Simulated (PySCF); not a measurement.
# C8H6N2: results and run times by method

C8H6N2 (SMILES C=Nc1ccccc1C#N) has 16 atoms, and is taken here as neutral and with spin multiplicity 1. An NMR calculation at the PBE0/pcSseg-1 level (200 basis functions) finished in 40 s in PySCF, on 1 thread of an Arm Neoverse V1.

Neighbour distances: C–N 1.15 to 1.37 Å, C–C 1.38 to 1.41 Å, C–H 1.08 to 1.09 Å. NMR calculations, run with PySCF 2.14.0 (with in-house routines). Settings: density fitting. Each run used 1 thread of an Arm Neoverse V1.

| Method | Basis | Mean C shielding (ppm) | Mean H shielding (ppm) | HOMO–LUMO gap (eV) | Wall time | Notes |
| --- | --- | --- | --- | --- | --- | --- |
| BHandHLYP | def2-SVP (170 functions) | 66.9 | 24.51 | 7.30 | 23 s |  |
| PBE0 | pcSseg-1 (200 functions) | 51.4 | 23.97 | 5.30 | 40 s | also field gradients and fields on a grid |

No ratio is drawn from the two times, since the runs differ in settings.

Each time is the wall time of a single run on a shared host, where other jobs can slow it. Results belong to these settings; their convergence is not shown here.
